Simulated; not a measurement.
# How long does CCSD(T) take for SiN2H6SO?

SiN2H6SO has 11 atoms, and is taken here as neutral and with spin multiplicity 1. A run at the CCSD(T)/def2-TZVPP level (261 basis functions) needed 1.7 min, on 8 threads of an Arm Neoverse V1. Every run below took under five minutes.

Neighbour distances include: Si–S 2.04 Å, Si–O 1.83 Å, Si–N 1.69 to 1.71 Å, O–H 0.97 to 1.18 Å. The geometry comes from a search for a transition state. Single points, computed with an electronic-structure code. Each run used 8 threads of an Arm Neoverse V1.

| Method | Basis | Energy (hartree) | Correlation energy (hartree) | HOMO–LUMO gap (eV) | Wall time | Notes |
| --- | --- | --- | --- | --- | --- | --- |
| LDA | def2-TZVPP (261 functions) | −872.27511 | – | – | 0.85 s |  |
| PBE-D4 | def2-TZVPP (261 functions) | −875.72075 | – | – | 1.2 s |  |
| B97M-V | def2-TZVPP (261 functions) | −876.02554 | – | – | 4.6 s |  |
| r²SCAN-D4 | def2-TZVPP (261 functions) | −876.09984 | – | – | 2.8 s |  |
| HF | STO-3G (39 functions) | −863.57097 | – | – | 0.10 s |  |
| B3LYP-D4 | def2-TZVPP (261 functions) | −876.29605 | – | – | 1.8 s |  |
| PBE0-D4 | def2-TZVPP (261 functions) | −875.78460 | – | 6.77 | 1.9 s |  |
| ωB97M-V | def2-TZVPP (261 functions) | −876.13710 | – | – | 5.5 s |  |
| PBE-QIDH | def2-TZVPP (261 functions) | −875.58412 | – | – | 3.4 s | 13 frozen orbitals |
| MP2 | def2-QZVPP (491 functions) | −875.01837 | −1.06536 | – | 13 s | 13 frozen orbitals |
| RPA@PBE | def2-TZVPP (261 functions) | −875.42670 | −1.56441 | – | 3.8 s | 13 frozen orbitals |
| CCSD(T) | def2-TZVPP (261 functions) | −874.98469 | −1.06134 | – | 1.7 min | 13 frozen orbitals |

On like hardware and at like settings, PBE-QIDH/def2-TZVPP took about 2.7 times as long as PBE-D4/def2-TZVPP, RPA@PBE/def2-TZVPP about 3.0 times and CCSD(T)/def2-TZVPP about 81 times. No ratio to PBE-D4/def2-TZVPP is drawn for MP2/def2-QZVPP, since the runs differ in settings.

The CCSD(T)/def2-TZVPP run was launched with `dft run in.yaml --threads 8 --pin off --events-out ev --progress --plain --max-ram 19148MiB`.

Each time is the wall time of a single run on a host shared with other jobs, which makes it rough. The program was a development build of December 2026, and later builds may differ in speed. Unless noted, its times include a search for a lower state from other starts. The results hold for the settings shown, and need not be converged.
